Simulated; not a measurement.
# C2H4BNO: results and run times by method

C2H4BNO (SMILES CBN=C=O) has 9 atoms, and is taken here as neutral and with spin multiplicity 1. A geometry optimisation at the PBE0-D4/6-31G level (53 basis functions) took 57 s, on 1 thread of an Intel Xeon 6975P-C (Granite Rapids).

Neighbour distances at the start include: C–O 1.20 Å, C–N 1.32 Å, B–N 1.52 Å, B–C 1.56 Å. Geometry optimisations, run with an electronic-structure code.
- r²SCAN (def2-SVP, 90 functions): 56 s on 2 threads of an Intel Xeon at 2.7 GHz; energy −233.18382 hartree, dipole 1.77 D
- PBE0-D4 (6-31G, 53 functions): 57 s on 1 thread of an Intel Xeon 6975P-C (Granite Rapids); energy −233.13729 hartree, dipole 2.32 D

No ratio is drawn from the two times, since the runs differ in hardware and settings.

The PBE0-D4/6-31G run was launched with `dft run input.yaml --threads 1 --pin off --max-ram 2048MiB --backend cpu --events-out ev --progress --plain --runs-dir out`.

Times are wall-clock times, each measured once on a host shared with other jobs, which makes it rough. The program was a development build of December 2026, and later builds may differ in speed. Unless noted, its times include a search for a lower state from other starts. Results belong to these settings; their convergence is not shown here.
